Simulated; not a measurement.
# Timings for C3H8B2S: PBE, CCSD(T) and more

C3H8B2S has 14 atoms, and is taken here as neutral and with spin multiplicity 1. A run at the CCSD(T)/def2-TZVPP level (309 basis functions) took 20 min, on 4 threads of an Arm Neoverse V1.

Neighbour distances include: C–S 1.75 Å, B–S 1.96 to 2.27 Å, C–C 1.36 Å, B–C 1.54 to 1.93 Å. Single points, computed with an electronic-structure code. Each one ran with 4 threads of an Arm Neoverse V1.

| Method | Basis | Energy (hartree) | Correlation energy (hartree) | HOMO–LUMO gap (eV) | Dipole (D) | Wall time | Notes |
| --- | --- | --- | --- | --- | --- | --- | --- |
| PBE-D4 | def2-TZVPP (309 functions) | −566.65444 | – | 3.79 | 1.75 | 4.4 s | also forces |
| r²SCAN-D4 | def2-TZVPP (309 functions) | −566.93173 | – | 4.15 | 1.83 | 8.0 s | also forces |
| PBE0-D4 | def2-TZVPP (309 functions) | −566.71584 | – | 5.84 | – | 5.0 s |  |
| ωB97M-V | def2-TZVPP (309 functions) | −566.94733 | – | 10.01 | 1.87 | 22 s | also forces |
| ωB97X-V | def2-TZVPP (309 functions) | −566.95517 | – | 10.25 | – | 13 s |  |
| B2PLYP | def2-TZVPP (309 functions) | −566.76428 | – | – | – | 11 s | 10 frozen orbitals |
| MP2 | def2-QZVPP (595 functions) | −566.16202 | −0.96751 | – | – | 53 s | 10 frozen orbitals |
| CCSD(T) | def2-TZVPP (309 functions) | −566.18261 | −1.00683 | – | – | 20 min | 10 frozen orbitals |

With matching settings and hardware, r²SCAN-D4/def2-TZVPP took about 1.8 times as long as PBE-D4/def2-TZVPP, and ωB97M-V/def2-TZVPP about 4.9 times. No ratio to PBE-D4/def2-TZVPP is drawn for the other higher levels, since the runs differ in settings.

The CCSD(T)/def2-TZVPP run was launched with `dft run in.yaml --threads 4 --pin off --events-out ev --progress --plain --max-ram 10444MiB`.

Each time is the wall time of a single run on a host shared with other jobs, which makes it rough. The times of the program are those of a development build of December 2026. Unless noted, its times include a search for a lower state from other starts. Results belong to these settings; their convergence is not shown here.
